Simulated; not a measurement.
# The cost of calculations on ScRuF6

The system is a crystal of composition ScRuF6. A run at the r²SCAN level (8 atoms, 8×8×8 k mesh) finished in 5.1 min, on 1 thread of an Arm Neoverse V2.

Cell: 8 atoms, space group Fm-3m, edges of 5.689 Å, angles of 60°, 16.27 Å³ per atom. Single points with forces, stress and populations, run with an electronic-structure code. Settings: spin-polarised. Hardware for each run: 1 thread of an Arm Neoverse V2.
- PBE (plane waves to 420 eV with PAW; 6×6×6 mesh): 17 s; no gap, pressure 0.1 GPa, largest force 0.013 eV/Å, net moment 1.00 μB
- r²SCAN (plane waves to 500 eV with PAW; 8×8×8 mesh; also bands on a path, DOS and Bader charges): 5.1 min; no gap, pressure −2.4 GPa, largest force 0.024 eV/Å, net moment 1.00 μB

No ratio is drawn from the two times, since the runs differ in settings.

The r²SCAN run was launched with `dft run input.yaml --threads 1 --pin off --max-ram 2560MiB --backend cpu --events-out ev --progress --plain --runs-dir out`.

Times are wall-clock times, each measured once on a shared host, where other jobs can slow it. The times of the program are those of a development build of December 2026. With spin, its times can include a search for a lower state. Some runs may not have reached the lowest state. The results hold for the settings shown, and need not be converged.
